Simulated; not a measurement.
# MoTe2: results and run times by method

The system is a periodic cell of composition MoTe2. A run at the HSE06 level (54 atoms, 1×1×1 shifted k mesh) needed 80 s, on one NVIDIA H100 GPU and 2 threads of an AMD EPYC 7R13 (Zen 3). Every run below took under five minutes.

Cell: 54 atoms, space group P6_3/mmc, edges of 10.419, 10.419 and 13.773 Å, angles of 90°, 90° and 120°, 23.98 Å³ per atom. Single points with forces, computed with an electronic-structure code. Settings: a 1×1×1 shifted k mesh; no spin polarisation. Hardware for each run: one NVIDIA H100 GPU and 2 threads of an AMD EPYC 7R13 (Zen 3).

| Method | Basis | Gap (eV) | Pressure (GPa) | Largest force (eV/Å) | Wall time | Notes |
| --- | --- | --- | --- | --- | --- | --- |
| LDA | PAW (an earlier set), 420 eV | 0.89 | 0.2 | 0.133 | 1.8 s | also stress |
| PBE | PAW (an earlier set), 420 eV | 0.92 | – | 0.597 | 2.5 s |  |
| r²SCAN | PAW (an earlier set), 500 eV | 1.09 | 5.9 | 0.321 | 2.5 s | also stress |
| HSE06 | PAW (an earlier set), 420 eV | 1.45 | 2.8 | 0.098 | 80 s | also stress |

No ratio to PBE is drawn for r²SCAN or HSE06, since the runs differ in settings. The gap is 0.53 eV wider with HSE06 than with PBE.

Each time is the wall time of a single run on a host shared with other jobs, which makes it rough. Other jobs may have used the GPU too. The times of the program are those of a development build of December 2026. Gaps are read on the k mesh, which can miss the band edges. The results hold for the settings shown, and need not be converged.
